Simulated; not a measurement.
# Timings for C2HGa: PBE, CCSDT(Q) and more

C2HGa has 4 atoms, and is taken here as neutral and with spin multiplicity 3, which need not be its ground state. A run at the CCSDT(Q)/cc-pVTZ level (117 basis functions) took 45 s, on one NVIDIA H100 GPU and 2 threads of an AMD EPYC 7R13 (Zen 3). Every run below took under a minute.

Neighbour distances: Ga–C 2.02 Å, C–C 1.22 Å, C–H 1.07 Å. Single points, run with an electronic-structure code. Settings: cc-pVTZ (117 functions); unrestricted.

| Method | Energy (hartree) | Correlation energy (hartree) | Wall time | Hardware | Notes |
| --- | --- | --- | --- | --- | --- |
| PBE | −2001.15721 | – | 7.5 s | 1 × NVIDIA H100 + 2 threads, AMD EPYC 7R13 (Zen 3) |  |
| r²SCAN | −2001.49245 | – | 7.0 s | 1 × NVIDIA H100 + 2 threads, AMD EPYC 7R13 (Zen 3) |  |
| HF | −1999.49270 | – | 12 s | 1 thread, AMD EPYC 7R13 (Zen 3) |  |
| B3LYP | −2001.60180 | – | 4.0 s | 1 × NVIDIA H100 + 2 threads, AMD EPYC 7R13 (Zen 3) |  |
| PBE0 | −2001.19953 | – | 7.5 s | 1 × NVIDIA H100 + 2 threads, AMD EPYC 7R13 (Zen 3) |  |
| ωB97M-V | −2001.41661 | – | 6.5 s | 1 × NVIDIA H100 + 2 threads, AMD EPYC 7R13 (Zen 3) |  |
| PBE-QIDH | −2000.79339 | – | 8.5 s | 1 × NVIDIA H100 + 2 threads, AMD EPYC 7R13 (Zen 3) | 16 frozen orbitals |
| RPA@PBE | −2000.01122 | −0.56486 | 14 s | 1 × NVIDIA H100 + 2 threads, AMD EPYC 7R13 (Zen 3) | 16 frozen orbitals |
| CCSD(T) | −1999.85375 | −0.36103 | 15 s | 1 × NVIDIA H100 + 2 threads, AMD EPYC 7R13 (Zen 3) | 16 frozen orbitals |
| CCSDT(Q) | −1999.85568 | −0.36296 | 45 s | 1 × NVIDIA H100 + 2 threads, AMD EPYC 7R13 (Zen 3) | 16 frozen orbitals |

No ratio to PBE is drawn for the higher levels, because of searches for a lower state. CCSDT(Q) lies 1.93 millihartree below CCSD(T).

The CCSDT(Q) run was launched with `dft run in.yaml --threads 2 --pin off --events-out ev --progress --plain --max-ram 24576MiB --backend cuda --devices 0, --max-vram 18GiB`.

Times are wall-clock times, each measured once on a host shared with other jobs, which makes it rough. Other jobs may have used the GPU too. The times of the program are those of a development build of December 2026. Unless noted, its times include a search for a lower state from other starts. Results belong to these settings; their convergence is not shown here.
